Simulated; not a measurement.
# The cost of calculations on LiC6

The system is a crystal of composition LiC6. A run at the r²SCAN level (7 atoms, 12×12×12 k mesh) finished in 4.2 min, on 1 thread of an Arm Neoverse N1.

Cell: 7 atoms, space group R-3m, edges of 4.513 Å, angles of 57.2°, 8.69 Å³ per atom. Single points with forces, stress, bands on a path, DOS, Bader charges, populations and fields on a grid, computed with an electronic-structure code. Settings: a 12×12×12 k mesh; no spin polarisation. Each run used 1 thread of an Arm Neoverse N1.

| Method | Basis | Gap (eV) | Pressure (GPa) | Largest force (eV/Å) | Wall time |
| --- | --- | --- | --- | --- | --- |
| PBE | PAW, 420 eV | none | 0.0 | 0.000 | 2.4 min |
| r²SCAN | PAW, 500 eV | none | −3.3 | 0.005 | 4.2 min |

No cost ratio is given, since the runs differ in settings.

The r²SCAN run was launched with `dft run input.yaml --threads 1 --pin off --max-ram 2560MiB --backend cpu --events-out ev --progress --plain --runs-dir out`.

Times are wall-clock times, each measured once on a host shared with other jobs, which makes it rough. The program was a development build of December 2026, and later builds may differ in speed. Results belong to these settings; their convergence is not shown here.
